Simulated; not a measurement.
# ZrS2: results and run times by method

The system is a crystal of composition ZrS2. A run at the HSE06 level (6 atoms, 4×4×4 k mesh) took 46 s, on one NVIDIA H100 GPU and 2 threads of an AMD EPYC 7R13 (Zen 3). Every run below took under a minute.

Cell: 6 atoms, space group I4_1/amd, edges of 6.658 Å, angles of 135.1°, 135.1° and 65.3°, 24.12 Å³ per atom. Single points with forces and stress, computed with an electronic-structure code. Settings: no spin polarisation.

| Method | Basis | k mesh | Gap (eV) | Pressure (GPa) | Largest force (eV/Å) | Wall time | Hardware | Notes |
| --- | --- | --- | --- | --- | --- | --- | --- | --- |
| PBE | PAW, 420 eV | 6×6×6 | 0.39 | 0.6 | 0.037 | 3.1 s | 4 threads, Arm Neoverse V1 | also fields on a grid |
| r²SCAN | PAW, 500 eV | 6×6×6 | 0.67 | 0.0 | 0.002 | 10 s | 2 threads, Arm Neoverse V2 |  |
| HF | PAW, 420 eV | 4×4×4 | 7.09 | 5.6 | 0.110 | 47 s | 1 × NVIDIA H100 + 2 threads, AMD EPYC 7R13 (Zen 3) | also bands on a path |
| HSE06 | PAW, 420 eV | 4×4×4 | 1.10 | −0.9 | 0.129 | 46 s | 1 × NVIDIA H100 + 2 threads, AMD EPYC 7R13 (Zen 3) | also bands on a path and fields on a grid |
| PBE0 | PAW, 420 eV | 4×4×4 | 1.77 | −0.9 | 0.135 | 41 s | 1 × NVIDIA H100 + 2 threads, AMD EPYC 7R13 (Zen 3) | also bands on a path |

No ratio to PBE is drawn for r²SCAN, HSE06 or PBE0, since the runs differ in hardware and settings.

Starting cell: 6 atoms, space group I4_1/amd, edges of 6.688 Å, angles of 135.3°, 135.3° and 65.1°, 24.32 Å³ per atom. Relaxations of cell and atoms, run with an electronic-structure code. Settings: a 6×6×6 k mesh; no spin polarisation. Hardware for each run: 2 threads of an AMD EPYC 7R13 (Zen 3).

| Method | Basis | Relaxed volume (Å³/atom) | Gap (eV) | Wall time |
| --- | --- | --- | --- | --- |
| PBEsol | PAW, 420 eV | 22.99 | 0.15 | 14 s |
| r²SCAN | PAW, 500 eV | 24.12 | 0.67 | 22 s |

No ratio is drawn from the two times, since the runs differ in settings.

The r²SCAN (relaxation) run was launched with `dft run input.yaml --threads 2 --pin off --max-ram 29491MiB --backend cpu --events-out ev --progress --plain --runs-dir out`.

Times are wall-clock times, each measured once on a host shared with other jobs, which makes it rough. Other jobs may have used the GPU too. The times of the program are those of a development build of December 2026. Gaps are read on the k mesh, which can miss the band edges. The results hold for the settings shown, and need not be converged.
